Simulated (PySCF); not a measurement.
# How long does PBE0 take for C5H4FS?

C5H4FS (SMILES Fc1cccc[s+]1) has 11 atoms, and is taken here with a charge of +1 and with spin multiplicity 1. An NMR calculation at the PBE0/pcSseg-1 level (146 basis functions) finished in 11 s in PySCF, on 1 thread of an Intel Xeon 6975P-C (Granite Rapids). Every run below took under a minute.

Neighbour distances: C–S 1.70 to 1.71 Å, C–F 1.31 Å, C–C 1.37 to 1.40 Å, C–H 1.08 Å. NMR calculations, computed with PySCF 2.14.0 (with in-house routines). Settings: density fitting. Hardware for each run: 1 thread of an Intel Xeon 6975P-C (Granite Rapids).

| Method | Basis | Mean C shielding (ppm) | Mean H shielding (ppm) | HOMO–LUMO gap (eV) | Wall time | Notes |
| --- | --- | --- | --- | --- | --- | --- |
| LDA | def2-TZVP (247 functions) | 22.4 | 22.18 | 3.60 | 25 s |  |
| PBE | pcSseg-1 (146 functions) | 24.8 | 22.45 | 3.63 | 10 s | continuum solvent, acetonitrile; also field gradients and a triplet excitation |
| PBE0 | pcSseg-1 (146 functions) | 26.1 | 22.44 | 5.43 | 11 s | also field gradients |

No ratio to PBE/pcSseg-1 is drawn for PBE0/pcSseg-1, since the runs differ in settings.

Each time is the wall time of a single run on a shared host, where other jobs can slow it. Results belong to these settings; their convergence is not shown here.
